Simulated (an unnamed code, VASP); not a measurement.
# LiAlSiH2O5: results and run times by method

The system is a periodic cell of composition LiAlSiH2O5. A run at the r²SCAN level (40 atoms, 2×3×5 k mesh) needed 4.0 min in the unnamed code, on 1 thread of an Arm Neoverse V2.

Cell: 40 atoms, space group Pna2_1, edges of 11.435, 8.447 and 5.049 Å, angles of 90°, 12.19 Å³ per atom. Single points with forces, stress, populations and field gradients, run with the unnamed code. Settings: a 2×3×5 k mesh; no spin polarisation. Each run used 1 thread of an Arm Neoverse V2.
- PBE (plane waves to 420 eV with PAW): 2.0 min; gap 4.27 eV, pressure −0.1 GPa, largest force 0.129 eV/Å
- r²SCAN (plane waves to 500 eV with PAW): 4.0 min; gap 4.84 eV, pressure −3.7 GPa, largest force 0.564 eV/Å

No ratio is drawn from the two times, since the runs differ in settings.

Another cell: 40 atoms, space group Pna2_1, edges of 10.379, 8.288 and 5.017 Å, angles of 90°, 10.79 Å³ per atom. Single point with forces, stress and field gradients, computed with VASP 6.6.1. Settings: plane waves to 720 eV with PAW (Al, H, Li_sv, O, Si); a 2×3×4 k mesh; no spin polarisation. r²SCAN result: gap 5.23 eV, pressure −4.4 GPa, largest force 0.434 eV/Å.

The r²SCAN (unnamed code) run was launched with `dft run input.yaml --threads 1 --pin off --max-ram 2560MiB --backend cpu --events-out ev --progress --plain --runs-dir out`.

Times are wall-clock times, each measured once on a shared host, where other jobs can slow it. The times of the unnamed code are those of a development build of December 2026. Gaps are read on the k mesh, which can miss the band edges. Results belong to these settings; their convergence is not shown here.
